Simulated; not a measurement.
Timings for C2H4OS: LDA, CCSD(T) and more

C2H4OS (SMILES OCC=S) has 8 atoms, and is taken here as neutral and with spin multiplicity 1. A run at the CCSD(T)/def2-TZVPP level (191 basis functions) took 64 s, on 2 threads of an Arm Neoverse V1. Every run below took under five minutes.

Neighbour distances include: C–S 1.61 Å, C–O 1.38 Å, C–C 1.48 Å, O–H 0.97 Å. Single points, run with an electronic-structure code. Hardware for each run: 2 threads of an Arm Neoverse V1.

Method     Basis                       Energy (hartree)  Correlation energy (hartree)  HOMO–LUMO gap (eV)  Dipole (D)  Wall time  Notes
LDA        def2-TZVPP (191 functions)  −549.44552        –                             2.50                –           1.3 s
BLYP-D4    def2-TZVPP (191 functions)  −552.04441        –                             2.53                –           2.1 s
B97M-V     def2-TZVPP (191 functions)  −551.95583        –                             3.01                –           10 s
r²SCAN-D4  def2-TZVPP (191 functions)  −551.96893        –                             2.87                2.08        5.0 s      also forces
HSE06-D4   def2-TZVPP (191 functions)  −551.75422        –                             3.90                –           3.1 s
PBE0-D4    def2-TZVPP (191 functions)  −551.76967        –                             4.69                –           2.7 s
ωB97X-V    def2-TZVPP (191 functions)  −551.96728        –                             9.28                –           8.5 s
B2PLYP     def2-TZVPP (191 functions)  −551.83272        –                             –                   –           5.5 s      8 frozen orbitals
MP2        def2-QZVPP (361 functions)  −551.31466        −0.79869                      –                   –           28 s       8 frozen orbitals
RPA@PBE    def2-TZVPP (191 functions)  −551.64728        −1.19895                      –                   –           7.0 s      8 frozen orbitals
CCSD(T)    def2-TZVPP (191 functions)  −551.30671        −0.80909                      –                   –           64 s       8 frozen orbitals

With matching settings and hardware, B2PLYP/def2-TZVPP took about 4.2 times as long as LDA/def2-TZVPP, RPA@PBE/def2-TZVPP about 5.4 times and CCSD(T)/def2-TZVPP about 49 times. No ratio to LDA/def2-TZVPP is drawn for r²SCAN-D4/def2-TZVPP or MP2/def2-QZVPP, since the runs differ in settings.

The CCSD(T)/def2-TZVPP run was launched with:
    dft run in.yaml --threads 2 --pin off --events-out ev --progress --plain --max-ram 4352MiB

Times are wall-clock times, each measured once on a shared host, where other jobs can slow it. The program was a development build of December 2026, and later builds may differ in speed. Unless noted, its times include a search for a lower state from other starts. The results hold for the settings shown, and need not be converged.
